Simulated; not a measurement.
# How long does PBE0 take for C2H3ClCuN?

C2H3ClCuN has 8 atoms, and is taken here with a charge of −1 and with spin multiplicity 2. A run at the PBE0-D4/def2-TZVPD level (232 basis functions) needed 1.7 min, on 4 threads of an Arm Neoverse V1, building on an earlier run. Every run below took under five minutes.

Neighbour distances: Cu–Cl 2.09 Å, Cu–C 1.79 Å, C–N 1.17 to 1.41 Å, C–H 1.10 Å. Single points, run with an electronic-structure code. Settings: def2-TZVPD (232 functions); unrestricted; no search from other starts; started from an earlier run. Hardware for each run: 4 threads of an Arm Neoverse V1.

| Method | Energy (hartree) | Wall time |
| --- | --- | --- |
| PBE-D4 | −2233.02878 | 18 s |
| r²SCAN-D4 | −2233.49544 | 67 s |
| PBE0-D4 | −2233.05290 | 1.7 min |

No ratio to PBE-D4 is drawn for r²SCAN-D4 or PBE0-D4, because of a start from an earlier run. The highest filled level lies above zero in at least one run, where the extra charge is then held only by the finite basis.

The PBE0-D4 run was launched with `dft run in.yaml --threads 4 --pin off --events-out ev --progress --plain --max-ram 3916MiB`.

Each time is the wall time of a single run on a host shared with other jobs, which makes it rough. The program was a development build of December 2026, and later builds may differ in speed. The results hold for the settings shown, and need not be converged.
